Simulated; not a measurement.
# How long does r²SCAN take for IrB?

The system is a crystal of composition IrB. A relaxation of cell and atoms at the r²SCAN level (8 atoms, 4×4×4 k mesh) took 71 s, on 1 thread of an Arm Neoverse V2. Every run below took under five minutes.

Starting cell: 8 atoms, space group P2_13, edges of 4.368 Å, angles of 90°, 10.41 Å³ per atom. Relaxations of cell and atoms, run with an electronic-structure code. Settings: a 4×4×4 k mesh; no spin polarisation.

| Method | Basis | Relaxed volume (Å³/atom) | Gap (eV) | Wall time | Hardware |
| --- | --- | --- | --- | --- | --- |
| PBE | PAW, 420 eV | 11.26 | 0.27 | 28 s | 1 thread, Intel Xeon Platinum 8488C (Sapphire Rapids) |
| r²SCAN | PAW, 500 eV | 11.14 | 0.37 | 71 s | 1 thread, Arm Neoverse V2 |

No cost ratio is given, since the runs differ in hardware and settings.

The r²SCAN run was launched with `dft run input.yaml --threads 1 --pin off --max-ram 3072MiB --backend cpu --events-out ev --progress --plain --runs-dir out`.

Each time is the wall time of a single run on a shared host, where other jobs can slow it. The program was a development build of December 2026, and later builds may differ in speed. Gaps are read on the k mesh, which can miss the band edges. Results belong to these settings; their convergence is not shown here.
